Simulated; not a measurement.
# C4H11NSi: results and run times by method

C4H11NSi (SMILES C=CCC[SiH2]N) has 17 atoms, and is taken here as neutral and with spin multiplicity 1. A run at the CCSD(T)/def2-SVP level (143 basis functions) needed 24 s, on 4 threads of an Arm Neoverse V1. Every run below took under a minute.

Neighbour distances include: Si–N 1.74 Å, Si–C 1.89 Å, C–C 1.34 to 1.54 Å, Si–H 1.49 to 1.50 Å. Single points, computed with an electronic-structure code. Each one ran with 4 threads of an Arm Neoverse V1.

| Method | Basis | Energy (hartree) | Correlation energy (hartree) | Wall time | Notes |
| --- | --- | --- | --- | --- | --- |
| MP2 | def2-TZVPP (351 functions) | −502.37958 | −1.01661 | 9.0 s | 10 frozen orbitals |
| CCSD(T) | def2-SVP (143 functions) | −501.95018 | −0.93130 | 24 s | 10 frozen orbitals |

No ratio is drawn from the two times, since the runs differ in settings.

Another geometry was used too. Neighbour distances include: Si–N 1.72 Å, Si–C 1.90 Å, C–C 1.32 to 1.53 Å, Si–H 1.46 to 1.47 Å. Single point, run with an electronic-structure code. Settings: def2-SVP (143 functions); no search from other starts. r²SCAN-D4 took 2.1 s on 4 threads of an Arm Neoverse V1. Result: energy −502.88087 hartree.

The CCSD(T)/def2-SVP run was launched with `dft run input.yaml --threads 4 --pin off --max-ram 7830MiB --events-out events.jsonl --progress --plain --runs-dir runs`.

Times are wall-clock times, each measured once on a shared host, where other jobs can slow it. The program was a development build of December 2026, and later builds may differ in speed. Unless noted, its times include a search for a lower state from other starts. The results hold for the settings shown, and need not be converged.
